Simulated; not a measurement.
# The cost of calculations on CH4Br2Si

CH4Br2Si (SMILES C[SiH](Br)Br) has 8 atoms, and is taken here as neutral and with spin multiplicity 1. A run at the CCSD(T)/def2-SVP level (116 basis functions) needed 17 s, on 2 threads of an Arm Neoverse V2. Every run below took under a minute.

Neighbour distances: Si–Br 2.22 Å, Si–C 1.86 Å, Si–H 1.49 Å, C–H 1.10 Å. Single points, computed with an electronic-structure code. Each one ran with 2 threads of an Arm Neoverse V2.
- PBE0 (def2-TZVPD, 230 functions; also forces): 13 s; energy −5477.68861 hartree, HOMO–LUMO gap 7.95 eV, dipole 2.01 D
- MP2 (def2-TZVPP, 225 functions; 24 frozen orbitals): 6.9 s; energy −5474.95437 hartree, correlation energy −0.84848 hartree
- CCSD(T) (def2-SVP, 116 functions; 24 frozen orbitals): 17 s; energy −5474.07184 hartree, correlation energy −0.74799 hartree

No ratio to PBE0/def2-TZVPD is drawn for MP2/def2-TZVPP or CCSD(T)/def2-SVP, since the runs differ in settings.

Another geometry was used too. Neighbour distances: Si–Br 2.22 Å, Si–C 1.88 Å, Si–H 1.45 Å, C–H 1.09 Å. Single point, run with an electronic-structure code. Settings: def2-SVP (116 functions); no search from other starts. r²SCAN-D4 took 2.5 s on 2 threads of an Arm Neoverse V2. Result: energy −5477.61513 hartree.

The CCSD(T)/def2-SVP run was launched with `dft run input.yaml --threads 2 --pin off --max-ram 4350MiB --events-out events.jsonl --progress --plain --runs-dir runs`.

Each time is the wall time of a single run on a host shared with other jobs, which makes it rough. The program was a development build of December 2026, and later builds may differ in speed. Unless noted, its times include a search for a lower state from other starts. Results belong to these settings; their convergence is not shown here.
